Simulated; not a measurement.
# The cost of calculations on LiTiV3O10

The system is a crystal of composition LiTiV3O10. A run at the r²SCAN level (15 atoms, 4×4×5 k mesh) needed 2.2 min, on 1 thread of an Arm Neoverse V2. Every run below took under five minutes.

Cell: 15 atoms, space group C2, edges of 6.637, 6.637 and 4.653 Å, angles of 91.5°, 91.5° and 90.7°, 13.65 Å³ per atom. Single points with forces, stress, populations and field gradients, computed with an electronic-structure code. Settings: a 4×4×5 k mesh; no spin polarisation. Hardware for each run: 1 thread of an Arm Neoverse V2.
- PBE (plane waves to 420 eV with PAW): 67 s; gap 1.49 eV, pressure −4.1 GPa, largest force 1.464 eV/Å
- r²SCAN (plane waves to 500 eV with PAW): 2.2 min; gap 1.77 eV, pressure −8.3 GPa, largest force 2.018 eV/Å

No cost ratio is given, since the runs differ in settings. The forces show that the atoms are well away from equilibrium.

The r²SCAN run was launched with `dft run input.yaml --threads 1 --pin off --max-ram 2560MiB --backend cpu --events-out ev --progress --plain --runs-dir out`.

Each time is the wall time of a single run on a host shared with other jobs, which makes it rough. The program was a development build of December 2026, and later builds may differ in speed. Gaps are read on the k mesh, which can miss the band edges. The results hold for the settings shown, and need not be converged.
